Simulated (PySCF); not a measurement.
# The cost of calculations on C4H5ClSeSi

C4H5ClSeSi (SMILES [SiH3]c1cc[se]c1Cl) has 12 atoms, and is taken here as neutral and with spin multiplicity 1. A run at the B3LYP/def2-SVP level (149 basis functions) needed 12 s in PySCF, on 1 thread of an Intel Xeon Platinum 8259CL (Cascade Lake). Every run below took under a minute.

Neighbour distances include: C–Se 1.86 to 1.88 Å, C–Cl 1.71 Å, Si–C 1.88 Å, C–C 1.35 to 1.42 Å. Single points, computed with PySCF 2.14.0 (with in-house routines). Settings: density fitting. Each one ran with 1 thread of an Intel Xeon Platinum 8259CL (Cascade Lake).

| Method | Basis | Energy (hartree) | HOMO–LUMO gap (eV) | Dipole (D) | Wall time | Notes |
| --- | --- | --- | --- | --- | --- | --- |
| B3LYP | def2-SVP (149 functions) | −3306.07408 | 5.36 | 1.55 | 12 s | continuum solvent, chloroform |
| CAM-B3LYP | cc-pVDZ (144 functions) | −3306.67315 | 8.06 | 1.86 | 16 s | continuum solvent, dichloromethane |

No cost ratio is given, since the runs differ in settings.

Each time is the wall time of a single run on a shared host, where other jobs can slow it. Results belong to these settings; their convergence is not shown here.
